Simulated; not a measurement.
# LiMo2GaO8: results and run times by method

The system is a periodic cell of composition LiMo2GaO8. A run at the r²SCAN level (24 atoms, 4×4×4 k mesh) took 79 s, on 4 threads of an Arm Neoverse V1. Every run below took under five minutes.

Cell: 24 atoms, space group P-1, edges of 6.723, 7.098 and 7.258 Å, angles of 90.9°, 110.6° and 105.3°, 12.93 Å³ per atom. Single points with forces, stress, populations and field gradients, computed with an electronic-structure code. Settings: a 4×4×4 k mesh; no spin polarisation. Each one ran with 4 threads of an Arm Neoverse V1.

| Method | Basis | Gap (eV) | Pressure (GPa) | Largest force (eV/Å) | Wall time |
| --- | --- | --- | --- | --- | --- |
| PBE | PAW, 420 eV | 3.45 | 3.4 | 0.013 | 43 s |
| r²SCAN | PAW, 500 eV | 3.81 | −1.6 | 0.507 | 79 s |

No cost ratio is given, since the runs differ in settings.

The r²SCAN run was launched with `dft run input.yaml --threads 4 --pin off --max-ram 8192MiB --backend cpu --events-out ev --progress --plain --runs-dir out`.

Each time is the wall time of a single run on a shared host, where other jobs can slow it. The program was a development build of December 2026, and later builds may differ in speed. Gaps are read on the k mesh, which can miss the band edges. Results belong to these settings; their convergence is not shown here.
